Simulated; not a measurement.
# The cost of calculations on C4H5OPS

C4H5OPS (SMILES CSc1cocp1) has 12 atoms, and is taken here as neutral and with spin multiplicity 1. A run at the CCSD(T)/def2-SVP level (131 basis functions) took 15 s, on 4 threads of an Arm Neoverse V1. Every run below took under a minute.

Neighbour distances include: C–S 1.75 to 1.81 Å, C–P 1.72 to 1.81 Å, C–O 1.34 to 1.36 Å, C–C 1.37 Å. Single points, run with an electronic-structure code. Hardware for each run: 4 threads of an Arm Neoverse V1.
- MP2 (def2-TZVPP, 309 functions; 15 frozen orbitals): 8.1 s; energy −968.77808 hartree, correlation energy −1.20473 hartree
- CCSD(T) (def2-SVP, 131 functions; 15 frozen orbitals): 15 s; energy −968.10669 hartree, correlation energy −1.05638 hartree

No cost ratio is given, since the runs differ in settings.

Another geometry was used too. Neighbour distances include: C–S 1.75 to 1.82 Å, C–P 1.71 to 1.79 Å, C–O 1.33 to 1.34 Å, C–C 1.36 Å. Single point, run with an electronic-structure code. Settings: def2-SVP (131 functions); no search from other starts. r²SCAN-D4 took 1.8 s on 4 threads of an Arm Neoverse V1. Result: energy −969.58804 hartree.

The CCSD(T)/def2-SVP run was launched with `dft run input.yaml --threads 4 --pin off --max-ram 7830MiB --events-out events.jsonl --progress --plain --runs-dir runs`.

Times are wall-clock times, each measured once on a shared host, where other jobs can slow it. The times of the program are those of a development build of December 2026. Unless noted, its times include a search for a lower state from other starts. Results belong to these settings; their convergence is not shown here.
